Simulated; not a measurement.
# Timings for C6H14S: r²SCAN, CCSD(T) and more

C6H14S (SMILES CC(C)(C)CCS) has 21 atoms, and is taken here as neutral and with spin multiplicity 1. A run at the CCSD(T)/def2-SVP level (172 basis functions) finished in 50 s, on 4 threads of an AMD EPYC 7R43 (Zen 3). Every run below took under a minute.

Neighbour distances: C–S 1.84 Å, C–C 1.53 to 1.55 Å, S–H 1.36 Å, C–H 1.11 Å. Single points, computed with an electronic-structure code. Hardware for each run: 4 threads of an AMD EPYC 7R43 (Zen 3).
- MP2 (def2-TZVPP, 424 functions; 11 frozen orbitals): 12 s; energy −634.23345 hartree, correlation energy −1.24627 hartree
- CCSD(T) (def2-SVP, 172 functions; 11 frozen orbitals): 50 s; energy −633.73917 hartree, correlation energy −1.14221 hartree

No ratio is drawn from the two times, since the runs differ in settings.

Another geometry was used too. Neighbour distances: C–S 1.83 Å, C–C 1.53 to 1.54 Å, S–H 1.33 Å, C–H 1.09 Å. Single point, computed with an electronic-structure code. Settings: def2-SVP (172 functions); no search from other starts. r²SCAN-D4 took 1.9 s on 4 threads of an AMD EPYC 7R43 (Zen 3). Result: energy −634.78799 hartree.

The CCSD(T)/def2-SVP run was launched with `dft run input.yaml --threads 4 --pin off --max-ram 8700MiB --events-out events.jsonl --progress --plain --runs-dir runs`.

Times are wall-clock times, each measured once on a shared host, where other jobs can slow it. The times of the program are those of a development build of December 2026. Unless noted, its times include a search for a lower state from other starts. The results hold for the settings shown, and need not be converged.
